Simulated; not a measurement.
# GeP2H: results and run times by method

GeP2H has 4 atoms, and is taken here with a charge of +1 and with spin multiplicity 1. A run at the CCSD(T)/cc-pVDZ level (68 basis functions) took 97 s, on 1 thread of an Intel Xeon at 2.5 GHz. Every run below took under five minutes.

Neighbour distances: Ge–P 2.06 to 2.16 Å, P–H 1.43 Å. Single points, run with an electronic-structure code. Settings: cc-pVDZ (68 functions). Each run used 1 thread of an Intel Xeon at 2.5 GHz.

| Method | Energy (hartree) | Correlation energy (hartree) | Wall time | Notes |
| --- | --- | --- | --- | --- |
| HF | −2757.06703 | – | 45 s | unrestricted |
| CCSD(T) | −2757.38589 | −0.36531 | 97 s | 24 frozen orbitals |

No cost ratio is given, since the runs differ in settings. ⟨S²⟩ of the unrestricted determinant reaches 1.33, against 0.00 for a pure spin state. The T1 diagnostic reaches 0.056, so coupled cluster is less dependable here than usual.

The CCSD(T) run was launched with `dft run in.yaml --threads 1 --pin off --events-out ev --progress --plain --max-ram 2393MiB`.

Each time is the wall time of a single run on a shared host, where other jobs can slow it. The program was a development build of December 2026, and later builds may differ in speed. Unless noted, its times include a search for a lower state from other starts. Results belong to these settings; their convergence is not shown here.
